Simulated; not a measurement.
CrSi47C48 at 5 levels of theory: results, times and hardware

The system is a supercell of composition CrSi47C48 with a charge of −1 per cell. A run at the HSE06 level (96 atoms, 1×1×1 shifted k mesh) finished in 2.6 min, on one NVIDIA H100 GPU and 2 threads of an AMD EPYC 7R13 (Zen 3). Every run below took under five minutes.

Cell: 96 atoms, edges of 9.234, 10.663 and 10.076 Å, angles of 90°, 10.33 Å³ per atom. Single points with forces, populations and analysis of states, run with an electronic-structure code. Settings: a 1×1×1 shifted k mesh; spin-polarised; symmetry off.

Method  Basis        Gap (eV)  Largest force (eV/Å)  Net moment (μB)  Wall time  Hardware
LDA     PAW, 420 eV  0.10      0.057                 3.00             4.8 s      1 × NVIDIA H100 + 4 threads, AMD EPYC 7R13 (Zen 3)
PBE     PAW, 420 eV  0.19      0.166                 3.00             5.3 s      1 × NVIDIA H100 + 4 threads, AMD EPYC 7R13 (Zen 3)
r²SCAN  PAW, 500 eV  0.46      0.515                 3.00             9.5 s      1 × NVIDIA H100 + 4 threads, AMD EPYC 7R13 (Zen 3)
HSE06   PAW, 420 eV  –         0.690                 –                2.6 min    1 × NVIDIA H100 + 2 threads, AMD EPYC 7R13 (Zen 3)
PBE0    PAW, 420 eV  –         0.706                 –                64 s       1 × NVIDIA H100 + 4 threads, AMD EPYC 7R13 (Zen 3)

No ratio to PBE is drawn for r²SCAN, HSE06 or PBE0, because of different hardware or settings or searches for a lower state. At one k point in this cell, the results of HSE06 and PBE0 may be off.

The HSE06 run was launched with:
    dft run in.yaml --threads 2 --pin off --max-ram 30400MiB --runs-dir r --events-out ev --progress --plain --backend cuda --devices 0, --max-vram 18GiB

Times are wall-clock times, each measured once on a shared host, where other jobs can slow it. Other jobs may have used the GPU too. The times of the program are those of a development build of December 2026. With spin, its times can include a search for a lower state. Gaps lie between the cell's highest filled and lowest empty level on the k mesh. Results belong to these settings; their convergence is not shown here.
